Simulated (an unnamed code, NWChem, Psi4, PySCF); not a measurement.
# MgCl2 at 17 levels of theory: results, times and hardware

MgCl2 (SMILES [Cl][Mg][Cl]) has 3 atoms, and is taken here as neutral and with spin multiplicity 1. A run at the CCSD(T)/aug-cc-pVTZ level (150 basis functions) finished in 28 s in the unnamed code, on 1 thread of an Arm Neoverse V1.

Neighbour distances: Mg–Cl 2.17 Å. Single points, computed with the unnamed code. Each run used 1 thread of an Arm Neoverse V1.

| Method | Basis | Energy (hartree) | Correlation energy (hartree) | Wall time | Notes |
| --- | --- | --- | --- | --- | --- |
| PBE | STO-3G (27 functions) | −1107.59673 | – | 1.4 s |  |
| revPBE | STO-3G (27 functions) | −1107.92087 | – | 1.4 s |  |
| r²SCAN | STO-3G (27 functions) | −1108.10421 | – | 3.9 s |  |
| HF | STO-3G (27 functions) | −1106.50336 | – | 0.18 s |  |
| B3LYP | STO-3G (27 functions) | −1108.13793 | – | 1.7 s |  |
| HSE06 | STO-3G (27 functions) | −1107.75871 | – | 1.9 s |  |
| PBE0 | STO-3G (27 functions) | −1107.77848 | – | 1.6 s |  |
| B2PLYP | STO-3G (27 functions) | −1107.70909 | – | 2.1 s | 11 frozen orbitals |
| MP2 | STO-3G (27 functions) | −1106.53602 | −0.03266 | 0.20 s | 11 frozen orbitals |
| RPA@PBE | STO-3G (27 functions) | −1106.56493 | −0.07636 | 2.2 s | 11 frozen orbitals |
| CCSD(T) | STO-3G (27 functions) | −1106.54075 | −0.03739 | 0.32 s | 11 frozen orbitals |
| CCSD(T) | aug-cc-pVTZ (150 functions) | −1119.32032 | −0.49385 | 28 s | 11 frozen orbitals |
| CCSDT | STO-3G (27 functions) | −1106.54078 | −0.03742 | 0.92 s | 11 frozen orbitals |
| CCSDT(Q) | STO-3G (27 functions) | −1106.54078 | −0.03742 | 1.2 s | 11 frozen orbitals |
| CCSDTQ | STO-3G (27 functions) | −1106.54077 | −0.03742 | 37 s | 11 frozen orbitals |
| full CI | STO-3G (27 functions) | −1106.54077 | – | 3.6 s | 11 frozen orbitals |

On like hardware and at like settings, B2PLYP/STO-3G took about 1.5 times as long as PBE/STO-3G, RPA@PBE/STO-3G about 1.5 times and full CI/STO-3G about 2.5 times. No ratio to PBE/STO-3G is drawn for some of the others, because of different settings or a very short run.

The geometry is the same as above. Single points, run with Psi4 1.11. Settings: cc-pVTZ (102 functions).

| Method | Energy (hartree) | Correlation energy (hartree) | HOMO–LUMO gap (eV) | Dipole (D) | Hardware | Notes |
| --- | --- | --- | --- | --- | --- | --- |
| PBE | −1120.17506 | – | 5.13 | 0.01 | 1 thread, Intel Xeon Platinum 8488C (Sapphire Rapids) | also forces |
| r²SCAN | −1120.59500 | – | 5.99 | 0.01 | 1 thread, Intel Xeon Platinum 8488C (Sapphire Rapids) | also forces |
| HF | −1118.82506 | – | 12.77 | 0.01 | 1 thread, Intel Xeon 6975P-C (Granite Rapids) | also forces |
| B3LYP | −1120.73182 | – | 6.64 | 0.01 | 1 thread, Intel Xeon Platinum 8488C (Sapphire Rapids) |  |
| B2PLYP | −1120.31995 | – | – | – | 1 thread, Intel Xeon Platinum 8259CL (Cascade Lake) | 11 frozen orbitals; density fitting for correlation |
| MP2 | −1119.25298 | −0.42792 | – | – | 1 thread, Intel Xeon 6975P-C (Granite Rapids) | 11 frozen orbitals |
| MP3 | −1119.28817 | −0.46311 | – | – | 1 thread, AMD EPYC 7B13 (Zen 3) | 11 frozen orbitals |
| CCSD | −1119.28577 | −0.46070 | – | – | 1 thread, Intel Xeon 6975P-C (Granite Rapids) | 11 frozen orbitals |

No ratio to PBE is drawn for the higher levels, since the runs differ in hardware or settings. MP2 gives 93 % of the correlation energy of CCSD.

The geometry is the same as above. Single points, computed with PySCF 2.14.0.

| Method | Basis | Energy (hartree) | Correlation energy (hartree) | HOMO–LUMO gap (eV) | Dipole (D) | Hardware | Notes |
| --- | --- | --- | --- | --- | --- | --- | --- |
| PBE | cc-pVTZ (102 functions) | −1120.17505 | – | 5.13 | 0.01 | 1 thread, Arm Neoverse V2 |  |
| r²SCAN | cc-pVTZ (102 functions) | −1120.59511 | – | 5.99 | 0.01 | 1 thread, Arm Neoverse V2 |  |
| B3LYP | cc-pVTZ (102 functions) | −1120.73181 | – | 6.64 | 0.01 | 1 thread, Arm Neoverse V2 |  |
| B2PLYP | cc-pVTZ (102 functions) | −1120.31992 | – | – | – | 1 thread, Arm Neoverse V2 | 11 frozen orbitals |
| MP2 | STO-3G (27 functions) | −1106.53602 | −0.03266 | – | – | 1 thread, Intel Xeon at 2.5 GHz (Skylake/Cascade Lake) | 11 frozen orbitals; also forces |
| CCSD(T) | cc-pVTZ (102 functions) | −1119.30347 | −0.47843 | – | – | 1 thread, Arm Neoverse V2 | 11 frozen orbitals |

The geometry is the same as above. Single points, run with NWChem 7.3.0. Settings: cc-pVTZ (102 functions).

| Method | Energy (hartree) | Correlation energy (hartree) | HOMO–LUMO gap (eV) | Dipole (D) | Hardware | Notes |
| --- | --- | --- | --- | --- | --- | --- |
| revPBE | −1120.46193 | – | 5.22 | 0.01 | 1 thread, Intel Xeon Platinum 8375C (Ice Lake) | also forces |
| r²SCAN | −1120.59514 | – | 5.99 | 0.01 | 1 thread, Intel Xeon Platinum 8375C (Ice Lake) | also forces |
| HF | −1118.82506 | – | 12.77 | 0.01 | 1 thread, AMD EPYC 9R45 (Zen 5) | also forces |
| B3LYP | −1120.73182 | – | 6.64 | 0.01 | 1 thread, Intel Xeon Platinum 8375C (Ice Lake) | also forces |
| B2PLYP | −1120.31994 | – | – | – | 1 thread, AMD EPYC 9R14 (Zen 4) | 11 frozen orbitals |
| MP2 | −1119.25298 | −0.42792 | – | – | 1 thread, AMD EPYC 9R45 (Zen 5) | 11 frozen orbitals; also forces |
| CCSD(T) | −1119.30350 | −0.47844 | – | – | 1 thread, Intel Xeon Platinum 8488C (Sapphire Rapids) | 11 frozen orbitals |

MP2 gives 89 % of the correlation energy of CCSD(T).

The CCSD(T)/aug-cc-pVTZ run was launched with `dft run in.yaml --threads 1 --pin off --max-ram 2610MiB --events-out events.jsonl --progress --plain --runs-dir runs`.

Each time is the wall time of a single run on a shared host, where other jobs can slow it. The unnamed code was a development build of December 2026, and later builds may differ in speed. Unless noted, its times include a search for a lower state from other starts. The results hold for the settings shown, and need not be converged.
